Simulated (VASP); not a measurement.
# The cost of calculations on Si10I2

The system is a slab of composition Si10I2. A relaxation of the atoms at the r²SCAN+rVV10 level (12 atoms, 10×10×1 k mesh) needed 70 min in VASP, with 4 MPI ranks on an Intel Xeon 6975P-C (Granite Rapids).

Starting cell: 12 atoms, edges of 3.840, 3.840 and 32.247 Å, angles of 90°, 90° and 120°. Relaxation of the atoms, run with VASP 6.6.1. Settings: plane waves to 520 eV with PAW (I, Si); a 10×10×1 k mesh; no spin polarisation. r²SCAN+rVV10 took 70 min with 4 MPI ranks on an Intel Xeon 6975P-C (Granite Rapids). Result: gap 0.53 eV.

Another structure of this composition, at the start: 12 atoms, edges of 3.832, 3.832 and 32.219 Å, angles of 90°, 90° and 120°. Relaxation of the atoms, computed with VASP 6.6.1. Settings: plane waves to 520 eV with PAW (I, Si); an 8×8×1 k mesh; no spin polarisation. PBE-D3(BJ) took 3.7 min with 4 MPI ranks on an Intel Xeon Platinum 8488C (Sapphire Rapids). Result: gap 0.31 eV.

The r²SCAN+rVV10 run was launched with `mpirun -np 4 vasp_std > vasp.out`.

Times are wall-clock times, each measured once on a shared host, where other jobs can slow it. Gaps lie between the cell's highest filled and lowest empty level on the k mesh. Results belong to these settings; their convergence is not shown here.
